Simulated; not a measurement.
# How long does PBE0 take for Ga11Sb12H32?

Ga11Sb12H32 has 55 atoms, and is taken here with a charge of +2 and with spin multiplicity 2. A run at the PBE0-D4/def2-TZVP level (1320 basis functions) took 78 s, on one NVIDIA H100 GPU and 11 threads of an AMD EPYC 7R13 (Zen 3).

Neighbour distances: Ga–Sb 2.62 to 2.74 Å, Sb–H 1.71 to 1.72 Å, Ga–H 1.57 to 1.58 Å. Single points, run with an electronic-structure code. Settings: def2-TZVP (1320 functions); unrestricted; no search from other starts; density fitting; core potential. Each run used one NVIDIA H100 GPU and 11 threads of an AMD EPYC 7R13 (Zen 3).

| Method | Energy (hartree) | Wall time | Notes |
| --- | --- | --- | --- |
| BLYP-D4 | −24075.87780 | 31 s | started from an earlier run |
| PBE-D4 | −24072.41836 | 32 s | started from an earlier run |
| PBE0-D4 | −24073.01468 | 78 s |  |

No ratio to PBE-D4 is drawn for PBE0-D4, since the runs differ in settings.

The PBE0-D4 run was launched with `dft run in.yaml --threads 11 --pin off --events-out ev --progress --plain --max-ram 174080MiB --backend cuda --devices 0, --max-vram 75GiB`.

Times are wall-clock times, each measured once on a shared host, where other jobs can slow it. The times of the program are those of a development build of December 2026. The results hold for the settings shown, and need not be converged.
